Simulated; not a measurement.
# What LDA and CCSD(T) cost for CH5AlOS

CH5AlOS (SMILES [OH][AlH][CH2]S) has 9 atoms, and is taken here as neutral and with spin multiplicity 1. A run at the CCSD(T)/def2-TZVPP level (216 basis functions) needed 95 s, on 2 threads of an Arm Neoverse V1. Every run below took under five minutes.

Neighbour distances include: C–S 1.80 Å, Al–O 1.69 Å, Al–C 1.97 Å, S–H 1.34 Å. Single points, run with an electronic-structure code. Hardware for each run: 2 threads of an Arm Neoverse V1.

| Method | Basis | Energy (hartree) | Correlation energy (hartree) | HOMO–LUMO gap (eV) | Dipole (D) | Wall time | Notes |
| --- | --- | --- | --- | --- | --- | --- | --- |
| LDA | def2-TZVPP (216 functions) | −753.72598 | – | 4.05 | – | 1.7 s |  |
| BLYP-D4 | def2-TZVPP (216 functions) | −757.06034 | – | 4.12 | – | 2.9 s |  |
| B97M-V | def2-TZVPP (216 functions) | −756.90232 | – | 4.68 | – | 13 s |  |
| r²SCAN-D4 | def2-TZVPP (216 functions) | −756.96710 | – | 4.81 | 1.75 | 7.0 s | also forces |
| HSE06-D4 | def2-TZVPP (216 functions) | −756.68205 | – | 5.45 | – | 4.4 s |  |
| PBE0-D4 | def2-TZVPP (216 functions) | −756.70191 | – | 6.22 | – | 4.1 s |  |
| r²SCANh-D4 | def2-TZVPP (216 functions) | −756.95731 | – | 5.53 | – | 7.5 s |  |
| PBE-QIDH | def2-TZVPP (216 functions) | −756.50950 | – | – | – | 7.5 s | 12 frozen orbitals |
| MP2 | def2-SVPD (134 functions) | −755.42560 | −0.55964 | – | – | 4.7 s | 12 frozen orbitals; also forces |
| RPA@PBE | def2-TZVPP (216 functions) | −756.29017 | −1.12294 | – | – | 9.0 s | 12 frozen orbitals |
| CCSD(T) | def2-TZVPP (216 functions) | −755.95804 | −0.74256 | – | – | 95 s | 12 frozen orbitals |

At the same numerical settings on the same kind of machine, PBE-QIDH/def2-TZVPP took about 4.4 times as long as LDA/def2-TZVPP, RPA@PBE/def2-TZVPP about 5.3 times and CCSD(T)/def2-TZVPP about 56 times. No ratio to LDA/def2-TZVPP is drawn for r²SCAN-D4/def2-TZVPP or MP2/def2-SVPD, since the runs differ in settings.

The CCSD(T)/def2-TZVPP run was launched with `dft run in.yaml --threads 2 --pin off --events-out ev --progress --plain --max-ram 4352MiB`.

Times are wall-clock times, each measured once on a host shared with other jobs, which makes it rough. The times of the program are those of a development build of December 2026. Unless noted, its times include a search for a lower state from other starts. Results belong to these settings; their convergence is not shown here.
